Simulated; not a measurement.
# The cost of calculations on C6H7O2P

C6H7O2P (SMILES COc1ccc(O)pc1) has 16 atoms, and is taken here as neutral and with spin multiplicity 1. A run at the CCSD(T)/def2-SVP level (165 basis functions) took 2.6 min, on 2 threads of an Arm Neoverse V2.

Neighbour distances include: C–P 1.75 to 1.76 Å, C–O 1.36 to 1.41 Å, C–C 1.39 to 1.41 Å, O–H 0.97 Å. Single points, run with an electronic-structure code. Hardware for each run: 2 threads of an Arm Neoverse V2.

| Method | Basis | Energy (hartree) | Correlation energy (hartree) | Wall time | Notes |
| --- | --- | --- | --- | --- | --- |
| MP2 | def2-TZVPP (388 functions) | −723.44574 | −1.57997 | 38 s | 13 frozen orbitals |
| CCSD(T) | def2-SVP (165 functions) | −722.68995 | −1.37982 | 2.6 min | 13 frozen orbitals |

No ratio is drawn from the two times, since the runs differ in settings.

Another geometry was used too. Neighbour distances include: C–P 1.73 to 1.74 Å, C–O 1.37 to 1.41 Å, C–C 1.38 to 1.40 Å, O–H 0.97 Å. Single point, computed with an electronic-structure code. Settings: def2-SVP (165 functions); no search from other starts. r²SCAN-D4 took 5.4 s on 2 threads of an Arm Neoverse V2. Result: energy −724.00424 hartree, HOMO–LUMO gap 3.25 eV.

The CCSD(T)/def2-SVP run was launched with `dft run input.yaml --threads 2 --pin off --max-ram 5220MiB --events-out events.jsonl --progress --plain --runs-dir runs`.

Times are wall-clock times, each measured once on a host shared with other jobs, which makes it rough. The program was a development build of December 2026, and later builds may differ in speed. Unless noted, its times include a search for a lower state from other starts. Results belong to these settings; their convergence is not shown here.
